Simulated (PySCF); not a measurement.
# What BLYP and PBE0 cost for C5H7NO

C5H7NO (SMILES CC(=O)NC1=CC1) has 14 atoms, and is taken here as neutral and with spin multiplicity 1. An NMR calculation at the PBE0/pcSseg-1 level (154 basis functions) finished in 20 s in PySCF, on 1 thread of an Arm Neoverse V1.

Neighbour distances include: C–O 1.20 Å, C–N 1.36 to 1.38 Å, C–C 1.30 to 1.51 Å, N–H 1.01 Å. NMR calculations with field gradients, run with PySCF 2.14.0 (with in-house routines). Settings: pcSseg-1 (154 functions); density fitting. Each one ran with 1 thread of an Arm Neoverse V1.

| Method | Mean C shielding (ppm) | Mean H shielding (ppm) | HOMO–LUMO gap (eV) | Wall time | Notes |
| --- | --- | --- | --- | --- | --- |
| BLYP | 97.7 | 28.73 | 4.04 | 26 s | also a triplet excitation |
| KT2 | 109.7 | 28.58 | 4.11 | 27 s | also a triplet excitation |
| PBE0 | 105.7 | 28.61 | 6.18 | 20 s | also fields on a grid |

No ratio to BLYP is drawn for PBE0, since the runs differ in settings.

Each time is the wall time of a single run on a host shared with other jobs, which makes it rough. The results hold for the settings shown, and need not be converged.
